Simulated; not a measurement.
# What PBE and MP2 cost for Ge2Se3

Ge2Se3 has 5 atoms, and is taken here with a charge of −1 and with spin multiplicity 4, which need not be its ground state. A run at the MP2/def2-TZVPD level (279 basis functions) took 48 s, on 4 threads of an Arm Neoverse V2, building on an earlier run.

Neighbour distances: Ge–Se 2.27 to 2.54 Å, Ge–Ge 2.65 Å. Single points, computed with an electronic-structure code. Settings: unrestricted; no search from other starts. Each one ran with 4 threads of an Arm Neoverse V2.

| Method | Basis | Energy (hartree) | Correlation energy (hartree) | Wall time | Notes |
| --- | --- | --- | --- | --- | --- |
| LDA | def2-TZVPD (279 functions) | −11342.31102 | – | 7.5 s | started from an earlier run |
| PBE-D4 | def2-TZVPD (279 functions) | −11357.16816 | – | 15 s | started from an earlier run |
| r²SCAN-D4 | def2-TZVPD (279 functions) | −11358.80386 | – | 34 s | started from an earlier run |
| HF | 6-31G (135 functions) | −11348.62486 | – | 9.5 s |  |
| B3LYP-D4 | 6-31G (135 functions) | −11357.23294 | – | 8.5 s |  |
| PBE0-D4 | def2-TZVPD (279 functions) | −11357.48285 | – | 36 s | started from an earlier run |
| MP2 | def2-TZVPD (279 functions) | −11351.67046 | −1.25831 | 48 s | 45 frozen orbitals; started from an earlier run |

On like hardware and at like settings, B3LYP-D4/6-31G took about 0.89 times as long as HF/6-31G. A ratio under one can come from fewer iterations or a quieter host. No ratio to HF/6-31G is drawn for PBE0-D4/def2-TZVPD or MP2/def2-TZVPD, since the runs differ in settings.

The MP2/def2-TZVPD run was launched with `dft run in.yaml --threads 4 --pin off --events-out ev --progress --plain --max-ram 4787MiB`.

Times are wall-clock times, each measured once on a shared host, where other jobs can slow it. The times of the program are those of a development build of December 2026. Results belong to these settings; their convergence is not shown here.
